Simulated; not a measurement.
# C3H6O3S2 at 3 levels of theory: results, times and hardware

C3H6O3S2 (SMILES O=S1(=O)CCSCO1) has 14 atoms, and is taken here as neutral and with spin multiplicity 1. A run at the CCSD(T)/def2-SVP level (150 basis functions) finished in 39 s, on 4 threads of an Arm Neoverse V1.

Neighbour distances include: S–O 1.46 to 1.68 Å, C–S 1.82 to 1.83 Å, C–O 1.43 Å, C–C 1.53 Å. Single points, run with an electronic-structure code. Each one ran with 4 threads of an Arm Neoverse V1.

| Method | Basis | Energy (hartree) | Correlation energy (hartree) | Wall time | Notes |
| --- | --- | --- | --- | --- | --- |
| MP2 | def2-TZVPP (354 functions) | −1138.44486 | −1.58742 | 11 s | 16 frozen orbitals |
| CCSD(T) | def2-SVP (150 functions) | −1137.45102 | −1.34352 | 39 s | 16 frozen orbitals |

No ratio is drawn from the two times, since the runs differ in settings.

Another geometry was used too. Neighbour distances include: S–O 1.42 to 1.62 Å, C–S 1.81 to 1.82 Å, C–O 1.40 Å, C–C 1.51 Å. Single point, computed with an electronic-structure code. Settings: def2-SVP (150 functions); no search from other starts. r²SCAN-D4 took 2.3 s on 4 threads of an Arm Neoverse V1. Result: energy −1139.17702 hartree.

The CCSD(T)/def2-SVP run was launched with `dft run input.yaml --threads 4 --pin off --max-ram 7830MiB --events-out events.jsonl --progress --plain --runs-dir runs`.

Times are wall-clock times, each measured once on a host shared with other jobs, which makes it rough. The times of the program are those of a development build of December 2026. Unless noted, its times include a search for a lower state from other starts. The results hold for the settings shown, and need not be converged.
